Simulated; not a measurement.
CH5AlClNOSi: results and run times by method

CH5AlClNOSi has 11 atoms, and is taken here as neutral and with spin multiplicity 3, which need not be its ground state. A run at the RPA@PBE0/pcseg-2 level (262 basis functions) needed 2.3 min, on 4 threads of an AMD EPYC 7B13 (Zen 3).

Neighbour distances include: Al–Cl 2.16 Å, Al–O 2.03 Å, Si–N 1.74 Å, C–O 1.19 Å. Single points, computed with an electronic-structure code. Settings: pcseg-2 (262 functions); restricted open-shell. Each run used 4 threads of an AMD EPYC 7B13 (Zen 3).

Method    Energy (hartree)  Correlation energy (hartree)  Dipole (D)  Wall time  Notes
LC-ωPBE   −1162.77121       –                             6.86        40 s       also forces
RPA@PBE0  −1161.78803       −1.45064                      –           2.3 min    18 frozen orbitals

No cost ratio is given, since the runs differ in settings.

The RPA@PBE0 run was launched with:
    dft run in.yaml --threads 4 --pin off --events-out ev --progress --plain --max-ram 10444MiB

Times are wall-clock times, each measured once on a shared host, where other jobs can slow it. The program was a development build of December 2026, and later builds may differ in speed. Unless noted, its times include a search for a lower state from other starts. Results belong to these settings; their convergence is not shown here.
